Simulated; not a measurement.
# The cost of calculations on CHGeNSb

CHGeNSb (SMILES [C]1=[N+]2[Sb-][GeH]12) has 5 atoms, and is taken here as neutral and with spin multiplicity 2. A run at the r²SCAN-D4/def2-SVP level (91 basis functions) took 1.6 s, on 2 threads of an Intel Xeon 6975P-C (Granite Rapids).

Neighbour distances include: Ge–Sb 2.73 Å, Sb–N 1.99 Å, Ge–N 2.27 Å, Ge–C 2.22 Å. Single points, computed with an electronic-structure code. Settings: unrestricted. Each run used 2 threads of an Intel Xeon 6975P-C (Granite Rapids).

| Method | Basis | Energy (hartree) | Wall time | Notes |
| --- | --- | --- | --- | --- |
| r²SCAN-D4 | def2-SVP (91 functions) | −2410.33450 | 1.6 s | no search from other starts; core potential |
| HF | STO-3G (56 functions) | −8394.75980 | 1.0 s |  |

No cost ratio is given, since the runs differ in settings.

The r²SCAN-D4/def2-SVP run was launched with `dft run input.yaml --threads 2 --pin off --max-ram 4350MiB --events-out events.jsonl --progress --plain --runs-dir runs`.

Times are wall-clock times, each measured once on a host shared with other jobs, which makes it rough. The program was a development build of December 2026, and later builds may differ in speed. Unless noted, its times include a search for a lower state from other starts. The results hold for the settings shown, and need not be converged.
